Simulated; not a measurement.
# Timings for YAl6: PBE, CCSD(T) and more

YAl6 has 7 atoms, and is taken here with a charge of −1 and with spin multiplicity 1. A run at the CCSD(T)/def2-SVPD level (178 basis functions) needed 46 s, on 4 threads of an Arm Neoverse V2, building on an earlier run.

Neighbour distances: Y–Al 2.82 to 2.84 Å, Al–Al 2.54 to 2.91 Å. Single points, computed with an electronic-structure code. Settings: no search from other starts. Hardware for each run: 4 threads of an Arm Neoverse V2.

| Method | Basis | Energy (hartree) | Correlation energy (hartree) | HOMO–LUMO gap (eV) | Wall time | Notes |
| --- | --- | --- | --- | --- | --- | --- |
| PBE-D4 | def2-TZVPD (298 functions) | −1492.27124 | – | 0.30 | 8.0 s | core potential; started from an earlier run; also forces |
| revPBE-D4 | def2-TZVPD (298 functions) | −1492.79160 | – | 0.32 | 7.5 s | core potential; started from an earlier run |
| B97M-V | def2-TZVPD (298 functions) | −1492.70307 | – | 0.31 | 30 s | core potential; started from an earlier run |
| r²SCAN-D4 | def2-TZVPD (298 functions) | −1492.89268 | – | 0.44 | 17 s | core potential; started from an earlier run |
| HF | STO-3G (81 functions) | −4731.04267 | – | 4.88 | 1.2 s |  |
| LC-ωPBE | def2-TZVPD (298 functions) | −1492.42318 | – | 4.39 | 13 s | core potential; started from an earlier run |
| PBE0-D4 | def2-TZVPD (298 functions) | −1492.35705 | – | 1.35 | 17 s | core potential; started from an earlier run |
| PBE-QIDH | def2-mTZVP (165 functions) | −1494.02883 | – | – | 18 s | 30 frozen orbitals; scalar-relativistic; core potential; also forces |
| MP2 | def2-TZVPD (298 functions) | −1490.18656 | −0.83665 | – | 15 s | 30 frozen orbitals; core potential; started from an earlier run |
| CCSD(T) | def2-SVPD (178 functions) | −1489.59571 | −0.75124 | – | 46 s | 30 frozen orbitals; core potential; started from an earlier run |

No ratio to PBE-D4/def2-TZVPD is drawn for the higher levels, since the runs differ in settings. The highest filled level lies above zero in at least one run, where the extra charge is then held only by the finite basis.

The CCSD(T)/def2-SVPD run was launched with `dft run in.yaml --threads 4 --pin off --events-out ev --progress --plain --max-ram 4787MiB`.

Times are wall-clock times, each measured once on a shared host, where other jobs can slow it. The program was a development build of December 2026, and later builds may differ in speed. Results belong to these settings; their convergence is not shown here.
